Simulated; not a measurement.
# What HF and r²SCAN cost for C5H11ClSi

C5H11ClSi (SMILES CC1CC([SiH3])(Cl)C1) has 18 atoms, and is taken here as neutral and with spin multiplicity 1. A run at the r²SCAN-D4/def2-SVP level (161 basis functions) finished in 2.5 s, on 4 threads of an Arm Neoverse V1. Every run below took under ten seconds.

Neighbour distances include: C–Cl 1.80 Å, Si–C 1.91 Å, C–C 1.52 to 1.54 Å, Si–H 1.46 to 1.47 Å. Single points, computed with an electronic-structure code. Hardware for each run: 4 threads of an Arm Neoverse V1.
- r²SCAN-D4 (def2-SVP, 161 functions; no search from other starts): 2.5 s; energy −946.26119 hartree
- HF (STO-3G, 54 functions): 0.24 s; energy −933.63845 hartree

No ratio is drawn from the two times, since the runs differ in settings.

The r²SCAN-D4/def2-SVP run was launched with `dft run input.yaml --threads 4 --pin off --max-ram 7830MiB --events-out events.jsonl --progress --plain --runs-dir runs`.

Times are wall-clock times, each measured once on a shared host, where other jobs can slow it. The times of the program are those of a development build of December 2026. Unless noted, its times include a search for a lower state from other starts. The results hold for the settings shown, and need not be converged.
